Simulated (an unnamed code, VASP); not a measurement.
BSn23O47: results and run times by method

The system is a supercell of composition BSn23O47 with a charge of +1 per cell. A run at the HSE06 level (71 atoms, 1×1×1 k mesh) finished in 63 s in the unnamed code, on 8 threads of an Intel Xeon Platinum 8559C (Emerald Rapids), building on an earlier run.

Cell: 71 atoms, edges of 9.655, 9.655 and 9.714 Å, angles of 90°, 12.75 Å³ per atom. Single points with forces, run with the unnamed code. Settings: a 1×1×1 k mesh; no spin polarisation. Each run used 8 threads of an Intel Xeon Platinum 8559C (Emerald Rapids).

Method  Basis                         Gap (eV)  Largest force (eV/Å)  Wall time  Notes
PBE     PAW (an earlier set), 420 eV  0.38      0.015                 2.2 s      started from an earlier run
r²SCAN  PAW (an earlier set), 500 eV  0.92      0.437                 7.2 s
HSE06   PAW (an earlier set), 420 eV  1.96      0.640                 63 s       started from an earlier run; also populations and analysis of states

No ratio to PBE is drawn for r²SCAN or HSE06, since the runs differ in settings. The gap is 1.58 eV wider with HSE06 than with PBE.

The cell is the same as above. Single points with forces and stress, computed with VASP 6.6.1. Settings: a 1×1×1 k mesh; no spin polarisation.

Method  Basis                     Largest force (eV/Å)  Hardware                                             Notes
PBE     PAW (B, O, Sn_d), 520 eV  0.093                 1 MPI rank, Intel Xeon
r²SCAN  PAW (B, O, Sn_d), 580 eV  0.328                 1 × NVIDIA H100 + 1 MPI rank, AMD EPYC 7R13 (Zen 3)  also fields on a grid

The HSE06 run was launched with:
    dft run input.yaml --threads 8 --pin off --max-ram 19783MiB --backend cpu --events-out ev --progress --plain --runs-dir out

Times are wall-clock times, each measured once on a host shared with other jobs, which makes it rough. The times of the unnamed code are those of a development build of December 2026. Gaps lie between the cell's highest filled and lowest empty level on the k mesh. The results hold for the settings shown, and need not be converged.
